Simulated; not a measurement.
# What PBE and r²SCAN cost for YbP

The system is a crystal of composition YbP. A run at the r²SCAN level (2 atoms, 10×10×10 k mesh) finished in 65 s, on 2 threads of an Arm Neoverse V2. Every run below took under five minutes.

Cell: 2 atoms, space group P-6m2, edges of 4.068, 4.068 and 3.309 Å, angles of 90°, 90° and 120°, 23.71 Å³ per atom. Single points with forces and stress, run with an electronic-structure code. Settings: a 10×10×10 k mesh. Hardware for each run: 2 threads of an Arm Neoverse V2.

| Method | Basis | Gap (eV) | Pressure (GPa) | Net moment (μB) | Wall time | Notes |
| --- | --- | --- | --- | --- | --- | --- |
| PBE | PAW, 420 eV | none | 0.0 | – | 4.1 s | no spin polarisation |
| r²SCAN | PAW, 500 eV | none | −0.8 | 0.39 | 65 s | spin-polarised; also populations and fields on a grid |

No cost ratio is given, since the runs differ in settings.

Starting cell: 2 atoms, space group P-6m2, edges of 3.993, 3.993 and 3.403 Å, angles of 90°, 90° and 120°, 23.49 Å³ per atom. Relaxation at fixed volume, run with an electronic-structure code. Further output: populations. Settings: plane waves to 500 eV with PAW; a 10×10×10 k mesh; spin-polarised. r²SCAN took 2.7 min on 2 threads of an Arm Neoverse V2. Result: no gap, net moment 0.40 μB.

The r²SCAN (single point) run was launched with `dft run input.yaml --threads 2 --pin off --max-ram 2662MiB --backend cpu --events-out ev --progress --plain --runs-dir out`.

Each time is the wall time of a single run on a shared host, where other jobs can slow it. The times of the program are those of a development build of December 2026. With spin, its times can include a search for a lower state. The results hold for the settings shown, and need not be converged.
